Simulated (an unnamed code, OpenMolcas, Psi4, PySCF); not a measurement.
# What PBE and CCSD(T) cost for Si2NH6

Si2NH6 has 9 atoms, and is taken here with a charge of +1 and with spin multiplicity 1. A run at the CCSD(T)/cc-pVDZ level (80 basis functions) took 10 s in the unnamed code, on 1 thread of an Arm Neoverse V1.

Neighbour distances: Si–N 1.73 Å, Si–H 1.48 to 1.49 Å, N–H 1.01 Å. Single points, computed with the unnamed code. Settings: cc-pVDZ (80 functions). Each run used 1 thread of an Arm Neoverse V1.

| Method | Energy (hartree) | Correlation energy (hartree) | HOMO–LUMO gap (eV) | Wall time | Notes |
| --- | --- | --- | --- | --- | --- |
| PBE | −636.66223 | – | 2.21 | 6.6 s |  |
| revPBE | −636.90357 | – | 2.22 | 6.9 s |  |
| r²SCAN | −636.95076 | – | 2.47 | 12 s |  |
| HF | −635.52802 | – | 9.95 | 2.5 s |  |
| HSE06 | −636.70837 | – | 3.24 | 7.8 s |  |
| PBE0 | −636.72431 | – | 4.01 | 7.8 s |  |
| ωB97M-V | −636.95985 | – | 8.05 | 73 s |  |
| B2PLYP | −636.72604 | – | – | 11 s | 11 frozen orbitals |
| MP2 | −635.89157 | −0.36354 | – | 2.9 s | 11 frozen orbitals |
| RPA@PBE | −636.15508 | −0.66757 | – | 11 s | 11 frozen orbitals |
| CCSD(T) | −635.95237 | −0.42434 | – | 10 s | 11 frozen orbitals |

With matching settings and hardware, r²SCAN took about 1.8 times as long as PBE, and PBE0 about 1.2 times. No ratio to PBE is drawn for the other higher levels, because of different settings or possibly different loads on the hosts. MP2 gives 86 % of the correlation energy of CCSD(T).

The geometry is the same as above. Single points, computed with Psi4 1.11. Settings: cc-pVDZ (80 functions).

| Method | Energy (hartree) | Correlation energy (hartree) | HOMO–LUMO gap (eV) | Hardware | Notes |
| --- | --- | --- | --- | --- | --- |
| revPBE | −636.90358 | – | 2.22 | 1 thread, Intel Xeon 6975P-C (Granite Rapids) | also forces |
| r²SCAN | −636.95070 | – | 2.47 | 1 thread, Intel Xeon 6975P-C (Granite Rapids) | also forces |
| HF | −635.52802 | – | 9.95 | 1 thread, AMD EPYC 9R45 (Zen 5) |  |
| B3LYP | −637.08368 | – | 3.63 | 1 thread, Intel Xeon 6975P-C (Granite Rapids) | also forces |
| B2PLYP | −636.72600 | – | – | 1 thread, Intel Xeon Platinum 8488C (Sapphire Rapids) | 11 frozen orbitals; density fitting for correlation |
| MP2 | −635.89157 | −0.36354 | – | 1 thread, AMD EPYC 9R45 (Zen 5) | 11 frozen orbitals |
| MP3 | −635.92616 | −0.39814 | – | 1 thread, Intel Xeon Platinum 8488C (Sapphire Rapids) | 11 frozen orbitals |
| CCSD(T) | −635.95237 | −0.42434 | – | 1 thread, Intel Xeon 6975P-C (Granite Rapids) | 11 frozen orbitals |

MP2 gives 86 % of the correlation energy of CCSD(T).

The geometry is the same as above. Single points, run with OpenMolcas 26.06. Settings: cc-pVDZ (80 functions). Each run used 1 thread of an Intel Xeon Platinum 8259CL (Cascade Lake).

| Method | Energy (hartree) | Correlation energy (hartree) | HOMO–LUMO gap (eV) | Notes |
| --- | --- | --- | --- | --- |
| PBE | −636.66222 | – | 2.21 |  |
| r²SCAN | −636.95078 | – | 2.47 |  |
| HF | −635.52802 | – | 9.95 |  |
| PBE0 | −636.72431 | – | 4.01 |  |
| B2PLYP | −636.72604 | – | – | 11 frozen orbitals |
| MP2 | −635.89157 | −0.36354 | – | 11 frozen orbitals |
| CCSD(T) | −635.95237 | −0.42434 | – | 11 frozen orbitals |

MP2 gives 86 % of the correlation energy of CCSD(T).

The geometry is the same as above. Single points, run with PySCF 2.14.0. Settings: cc-pVDZ (80 functions). Each one ran with 1 thread of an Intel Xeon at 2.7 GHz.

| Method | Energy (hartree) | HOMO–LUMO gap (eV) | Notes |
| --- | --- | --- | --- |
| B3LYP | −637.08368 | 3.63 |  |
| B2PLYP | −636.72604 | – | 11 frozen orbitals |

At the same numerical settings on the same kind of machine, B2PLYP took about as long as B3LYP.

The CCSD(T) (unnamed code) run was launched with `dft run input.yaml --threads 1 --pin off --max-ram 3480MiB --events-out events.jsonl --progress --plain --runs-dir runs`.

Times are wall-clock times, each measured once on a shared host, where other jobs can slow it. The times of the unnamed code are those of a development build of December 2026. Unless noted, its times include a search for a lower state from other starts. Results belong to these settings; their convergence is not shown here.
